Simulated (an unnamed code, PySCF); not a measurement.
# C4H5FO2 at 4 levels of theory: results, times and hardware

C4H5FO2 (SMILES COC=CC(=O)F) has 12 atoms, and is taken here as neutral and with spin multiplicity 1. A run at the CCSD(T)/def2-SVP level (123 basis functions) needed 18 s in the unnamed code, on 2 threads of an Intel Xeon.

Neighbour distances: C–F 1.34 Å, C–O 1.19 to 1.41 Å, C–C 1.35 to 1.46 Å, C–H 1.09 to 1.10 Å. Single points, run with the unnamed code. Each run used 2 threads of an Intel Xeon.
- MP2 (def2-TZVPP, 287 functions; 7 frozen orbitals): 11 s; energy −405.04033 hartree, correlation energy −1.34752 hartree
- CCSD(T) (def2-SVP, 123 functions; 7 frozen orbitals): 18 s; energy −404.35611 hartree, correlation energy −1.14454 hartree

No ratio is drawn from the two times, since the runs differ in settings.

Another geometry was used too. Neighbour distances: C–F 1.37 Å, C–O 1.19 to 1.41 Å, C–C 1.35 to 1.44 Å, C–H 1.08 to 1.09 Å. NMR calculation with field gradients, computed with PySCF 2.14.0 (with in-house routines). Settings: pcSseg-1 (144 functions); density fitting; PBE0. Result: mean C shielding 63.6 ppm, mean H shielding 27.00 ppm, HOMO–LUMO gap 6.10 eV.

Neighbour distances: C–F 1.37 Å, C–O 1.19 to 1.41 Å, C–C 1.35 to 1.44 Å, C–H 1.08 to 1.09 Å. Single point, run with the unnamed code. Settings: def2-SVP (123 functions); no search from other starts. r²SCAN-D4 took 1.9 s on 2 threads of an Intel Xeon. Result: energy −405.18932 hartree.

The CCSD(T)/def2-SVP run was launched with `dft run input.yaml --threads 2 --pin off --max-ram 4350MiB --events-out events.jsonl --progress --plain --runs-dir runs`.

Each time is the wall time of a single run on a shared host, where other jobs can slow it. The unnamed code was a development build of December 2026, and later builds may differ in speed. Unless noted, its times include a search for a lower state from other starts. Results belong to these settings; their convergence is not shown here.
